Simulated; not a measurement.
# C6H9Cl at 3 levels of theory: results, times and hardware

C6H9Cl (SMILES ClC12CCC(C1)C2) has 16 atoms, and is taken here as neutral and with spin multiplicity 1. A run at the CCSD(T)/def2-SVP level (147 basis functions) finished in 31 s, on 4 threads of an Arm Neoverse V2.

Neighbour distances: C–Cl 1.78 Å, C–C 1.54 to 1.56 Å, C–H 1.10 Å. Single points, run with an electronic-structure code. Each one ran with 4 threads of an Arm Neoverse V2.
- MP2 (def2-TZVPP, 354 functions; 11 frozen orbitals): 10 s; energy −693.20999 hartree, correlation energy −1.20445 hartree
- CCSD(T) (def2-SVP, 147 functions; 11 frozen orbitals): 31 s; energy −692.67068 hartree, correlation energy −1.07451 hartree

No cost ratio is given, since the runs differ in settings.

Another geometry was used too. Neighbour distances: C–Cl 1.76 Å, C–C 1.53 to 1.55 Å, C–H 1.09 Å. Single point, computed with an electronic-structure code. Settings: def2-SVP (147 functions); no search from other starts. r²SCAN-D4 took 2.2 s on 4 threads of an Arm Neoverse V2. Result: energy −693.74102 hartree.

The CCSD(T)/def2-SVP run was launched with `dft run input.yaml --threads 4 --pin off --max-ram 7830MiB --events-out events.jsonl --progress --plain --runs-dir runs`.

Each time is the wall time of a single run on a host shared with other jobs, which makes it rough. The program was a development build of December 2026, and later builds may differ in speed. Unless noted, its times include a search for a lower state from other starts. The results hold for the settings shown, and need not be converged.
